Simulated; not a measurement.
# What HF and r²SCAN cost for Si3HF

Si3HF (SMILES F[SiH]=[Si]=[Si]) has 5 atoms, and is taken here as neutral and with spin multiplicity 1. A run at the r²SCAN-D4/def2-SVP level (73 basis functions) took 2.9 s, on 1 thread of an Arm Neoverse V1. Every run below took under ten seconds.

Neighbour distances: Si–Si 2.19 to 2.27 Å, Si–F 1.70 Å, Si–H 1.51 Å. Single points, run with an electronic-structure code. Each run used 1 thread of an Arm Neoverse V1.

| Method | Basis | Energy (hartree) | Wall time | Notes |
| --- | --- | --- | --- | --- |
| r²SCAN-D4 | def2-SVP (73 functions) | −968.31913 | 2.9 s | no search from other starts |
| HF | STO-3G (33 functions) | −955.16883 | 0.42 s |  |

No ratio is drawn from the two times, since the runs differ in settings.

The r²SCAN-D4/def2-SVP run was launched with `dft run input.yaml --threads 1 --pin off --max-ram 2610MiB --events-out events.jsonl --progress --plain --runs-dir runs`.

Each time is the wall time of a single run on a shared host, where other jobs can slow it. The program was a development build of December 2026, and later builds may differ in speed. Unless noted, its times include a search for a lower state from other starts. Results belong to these settings; their convergence is not shown here.
